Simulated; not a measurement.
# What PBEsol and r²SCAN cost for AgZn48O48

The system is a supercell of composition AgZn48O48. A run at the r²SCAN level (97 atoms, 1×1×1 shifted k mesh) took 8.0 s, on one NVIDIA GB200 GPU and 8 threads of an Arm Neoverse V2.

Cell: 97 atoms, edges of 9.690, 11.189 and 10.429 Å, angles of 90°, 11.66 Å³ per atom. Single point with forces, populations and analysis of states, run with an electronic-structure code. Settings: plane waves to 500 eV with PAW; a 1×1×1 shifted k mesh; spin-polarised; symmetry off. r²SCAN took 8.0 s on one NVIDIA GB200 GPU and 8 threads of an Arm Neoverse V2. Result: gap 0.02 eV, largest force 0.097 eV/Å, net moment 0.46 μB.

Starting cell: 97 atoms, edges of 9.690, 11.189 and 10.429 Å, angles of 90°, 11.66 Å³ per atom. Its atoms' positions may differ from those above. Relaxation of the atoms, run with an electronic-structure code. Further output: populations. Settings: plane waves to 420 eV with PAW; a 1×1×1 shifted k mesh; spin-polarised; symmetry off. PBEsol took 18 s on one NVIDIA GB200 GPU and 8 threads of an Arm Neoverse V2. Result: no gap.

The r²SCAN run was launched with `dft run in.yaml --threads 8 --pin off --max-ram 118750MiB --runs-dir r --events-out ev --progress --plain --backend cuda --devices 0, --max-vram 170GiB`.

Each time is the wall time of a single run on a shared host, where other jobs can slow it. Other jobs may have used the GPU too. The program was a development build of December 2026, and later builds may differ in speed. With spin, its times can include a search for a lower state. Gaps lie between the cell's highest filled and lowest empty level on the k mesh. The 1×1×1 mesh is coarse, and a denser one would cost more. Some runs may not have reached the lowest state. Results belong to these settings; their convergence is not shown here.
